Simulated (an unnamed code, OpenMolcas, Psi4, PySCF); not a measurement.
What PBE and CCSD(T) cost for CH4N

CH4N (SMILES C[NH]) has 6 atoms, and is taken here as neutral and with spin multiplicity 4, which need not be its ground state. A run at the CCSD(T)/def2-TZVP level (86 basis functions) finished in 30 s in the unnamed code, on 1 thread of an Arm Neoverse V2.

Neighbour distances: C–N 1.43 Å, N–H 1.02 Å, C–H 1.09 to 1.10 Å. Single points, computed with the unnamed code. Settings: unrestricted.

Method    Basis                     Energy (hartree)  Correlation energy (hartree)  Wall time  Hardware                                       Notes
BLYP      def2-TZVP (86 functions)  −94.93374         –                             4.8 s      1 thread, Arm Neoverse V2
PBE       def2-TZVP (86 functions)  −94.84880         –                             5.1 s      1 thread, Arm Neoverse V2
r²SCAN    def2-TZVP (86 functions)  −94.91574         –                             10 s       1 thread, Arm Neoverse V2
HF        def2-TZVP (86 functions)  −94.39436         –                             1.8 s      1 thread, Arm Neoverse V2
HSE06     def2-TZVP (86 functions)  −94.84884         –                             6.3 s      1 thread, Arm Neoverse V2
PBE0      def2-TZVP (86 functions)  −94.85412         –                             6.6 s      1 thread, Arm Neoverse V2
ωB97M-V   def2-TZVP (86 functions)  −94.90401         –                             50 s       1 thread, Arm Neoverse V2
PBE-QIDH  def2-TZVP (86 functions)  −94.82615         –                             8.4 s      1 thread, Arm Neoverse V2                      2 frozen orbitals
MP2       def2-TZVP (86 functions)  −94.70260         −0.30824                      1.8 s      1 thread, Arm Neoverse V2                      2 frozen orbitals
RPA@PBE   def2-TZVP (86 functions)  −94.93925         −0.59199                      9.0 s      1 thread, Arm Neoverse V2                      2 frozen orbitals
CCSD(T)   def2-TZVP (86 functions)  −94.75193         −0.35757                      30 s       1 thread, Arm Neoverse V2                      2 frozen orbitals
CCSDT     STO-3G (14 functions)     −93.06900         −0.09827                      0.66 s     1 thread, Intel Xeon 6975P-C (Granite Rapids)  2 frozen orbitals
CCSDT(Q)  STO-3G (14 functions)     −93.06906         −0.09833                      0.77 s     1 thread, Intel Xeon 6975P-C (Granite Rapids)  2 frozen orbitals
CCSDTQ    STO-3G (14 functions)     −93.06905         −0.09832                      29 s       1 thread, Intel Xeon 6975P-C (Granite Rapids)  2 frozen orbitals
full CI   STO-3G (14 functions)     −93.06904         –                             2.3 s      1 thread, Intel Xeon 6975P-C (Granite Rapids)  2 frozen orbitals

No ratio to PBE/def2-TZVP is drawn for the higher levels, because of different hardware or settings or searches for a lower state. MP2/def2-TZVP gives 86 % of the correlation energy of CCSD(T)/def2-TZVP.

The geometry is the same as above. Single points, computed with Psi4 1.11. Settings: def2-TZVP (86 functions); unrestricted.

Method   Energy (hartree)  Correlation energy (hartree)  Dipole (D)  Hardware                                        Notes
PBE      −94.84880         –                             3.18        1 thread, Intel Xeon 6975P-C (Granite Rapids)   also forces
r²SCAN   −94.91574         –                             3.69        1 thread, Intel Xeon Platinum 8375C (Ice Lake)  also forces
HF       −94.39436         –                             4.98        1 thread, AMD EPYC 9R45 (Zen 5)                 also forces
PBE0     −94.85412         –                             3.75        1 thread, Intel Xeon Platinum 8375C (Ice Lake)  also forces
B2PLYP   −94.87318         –                             –           1 thread, Intel Xeon Platinum 8375C (Ice Lake)  2 frozen orbitals; density fitting for correlation
MP2      −94.70260         −0.30824                      –           1 thread, AMD EPYC 9R45 (Zen 5)                 2 frozen orbitals
MP3      −94.73136         −0.33699                      –           1 thread, Intel Xeon Platinum 8375C (Ice Lake)  2 frozen orbitals
CCSD(T)  −94.75193         −0.35757                      –           1 thread, AMD EPYC 9R45 (Zen 5)                 2 frozen orbitals

MP2 gives 86 % of the correlation energy of CCSD(T). The T1 diagnostic reaches 0.052, so coupled cluster is less dependable here than usual.

The geometry is the same as above. Single points, computed with PySCF 2.14.0. Settings: def2-TZVP (86 functions); unrestricted. Each run used 1 thread of an AMD EPYC 9R45 (Zen 5).

Method   Energy (hartree)  Correlation energy (hartree)  Dipole (D)  Notes
PBE      −94.84880         –                             3.18
r²SCAN   −94.91574         –                             3.69
PBE0     −94.85412         –                             3.75
B2PLYP   −94.87319         –                             –           2 frozen orbitals
CCSD(T)  −94.75193         −0.35757                      –           2 frozen orbitals

The geometry is the same as above. Single points, run with OpenMolcas 26.06. Settings: def2-TZVP (86 functions); unrestricted. Each one ran with 1 thread of an Arm Neoverse V1.

Method  Energy (hartree)  Dipole (D)
PBE     −94.84880         3.18
r²SCAN  −94.91574         3.69
HF      −94.39436         4.98
B3LYP   −94.97338         3.34

The CCSD(T)/def2-TZVP (unnamed code) run was launched with:
    dft run molecule.yaml --threads 1 --pin off --max-ram 3480MiB --events-out events.jsonl --progress --plain --runs-dir runs

Times are wall-clock times, each measured once on a shared host, where other jobs can slow it. The unnamed code was a development build of December 2026, and later builds may differ in speed. Unless noted, its times include a search for a lower state from other starts. Results belong to these settings; their convergence is not shown here.
